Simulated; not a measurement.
# GaH2TeCl2 at 2 levels of theory: results, times and hardware

GaH2TeCl2 (SMILES [Cl][Ga]([Cl])[TeH2+]) has 6 atoms, and is taken here with a charge of +1 and with spin multiplicity 3, which need not be its ground state. A run at the PBE0/def2-TZVPD level (223 basis functions) finished in 29 s, on 2 threads of an Intel Xeon Platinum 8375C (Ice Lake). Every run below took under a minute.

Neighbour distances: Ga–Te 2.69 Å, Ga–Cl 2.09 Å, Te–H 1.67 Å. Single point, computed with an electronic-structure code. Settings: def2-TZVPD (223 functions); unrestricted; core potential. PBE0 took 29 s on 2 threads of an Intel Xeon Platinum 8375C (Ice Lake). Result: energy −3113.63817 hartree.

Another geometry was used too. Neighbour distances: Ga–Te 2.81 Å, Ga–Cl 2.07 Å, Te–H 1.63 Å. Single point, computed with an electronic-structure code. Settings: def2-SVP (104 functions); unrestricted; no search from other starts; core potential. r²SCAN-D4 took 3.9 s on 2 threads of an Intel Xeon Platinum 8375C (Ice Lake). Result: energy −3113.65940 hartree.

The PBE0/def2-TZVPD run was launched with `dft run input.yaml --threads 2 --pin off --max-ram 4350MiB --events-out events.jsonl --progress --plain --runs-dir runs`.

Times are wall-clock times, each measured once on a host shared with other jobs, which makes it rough. The times of the program are those of a development build of December 2026. Unless noted, its times include a search for a lower state from other starts. The results hold for the settings shown, and need not be converged.
